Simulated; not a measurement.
# CH3AlN at 11 levels of theory: results, times and hardware

CH3AlN has 6 atoms, and is taken here as neutral and with spin multiplicity 2. A run at the CCSDT(Q)/cc-pVDZ level (61 basis functions) needed 21 s, on one NVIDIA H100 GPU and 2 threads of an AMD EPYC 7R13 (Zen 3). Every run below took under a minute.

Neighbour distances: C–N 1.16 Å, Al–H 1.59 Å, C–H 1.29 Å. No bond of normal length joins AlH2 and CHN, which come within 2.08 Å. The geometry need not be a minimum. Single points, run with an electronic-structure code. Settings: cc-pVDZ (61 functions).

| Method | Energy (hartree) | Correlation energy (hartree) | Wall time | Hardware | Notes |
| --- | --- | --- | --- | --- | --- |
| PBE | −336.70691 | – | 1.9 s | 1 thread, AMD EPYC 7R13 (Zen 3) | unrestricted |
| r²SCAN | −336.87873 | – | 3.1 s | 1 thread, AMD EPYC 7R13 (Zen 3) | unrestricted |
| HF | −335.87202 | – | 1.0 s | 1 thread, AMD EPYC 7R13 (Zen 3) | unrestricted |
| B3LYP | −336.98828 | – | 1.8 s | 1 thread, AMD EPYC 7R13 (Zen 3) | unrestricted |
| PBE0 | −336.73114 | – | 2.0 s | 1 thread, AMD EPYC 7R13 (Zen 3) | unrestricted |
| ωB97M-V | −336.90104 | – | 6.5 s | 1 thread, AMD EPYC 7R13 (Zen 3) | unrestricted |
| B2PLYP | −336.74880 | – | 2.3 s | 1 thread, AMD EPYC 7R13 (Zen 3) | 7 frozen orbitals; unrestricted |
| RPA@PBE | −336.43521 | −0.59294 | 2.0 s | 1 thread, AMD EPYC 7R13 (Zen 3) | 7 frozen orbitals; unrestricted |
| SC-NEVPT2(9,9) | −336.21051 | – | 17 s | 1 × NVIDIA H100 + 2 threads, AMD EPYC 7R13 (Zen 3) | frozen core; restricted open-shell |
| CCSD(T) | −336.26295 | −0.39093 | 7.5 s | 1 thread, AMD EPYC 7R13 (Zen 3) | 7 frozen orbitals; unrestricted |
| CCSDT(Q) | −336.26558 | −0.39356 | 21 s | 1 × NVIDIA H100 + 2 threads, AMD EPYC 7R13 (Zen 3) | 7 frozen orbitals; unrestricted |

No ratio to PBE is drawn for the higher levels, because of different hardware or settings or searches for a lower state. CCSDT(Q) lies 2.63 millihartree below CCSD(T). A busy host probably lengthened the runs of SC-NEVPT2(9,9) and CCSDT(Q).

The CCSDT(Q) run was launched with `dft run in.yaml --threads 2 --pin off --events-out ev --progress --plain --max-ram 24576MiB --backend cuda --devices 0, --max-vram 18GiB`.

Each time is the wall time of a single run on a shared host, where other jobs can slow it. Other jobs may have used the GPU too. The times of the program are those of a development build of December 2026. Unless noted, its times include a search for a lower state from other starts. The results hold for the settings shown, and need not be converged.
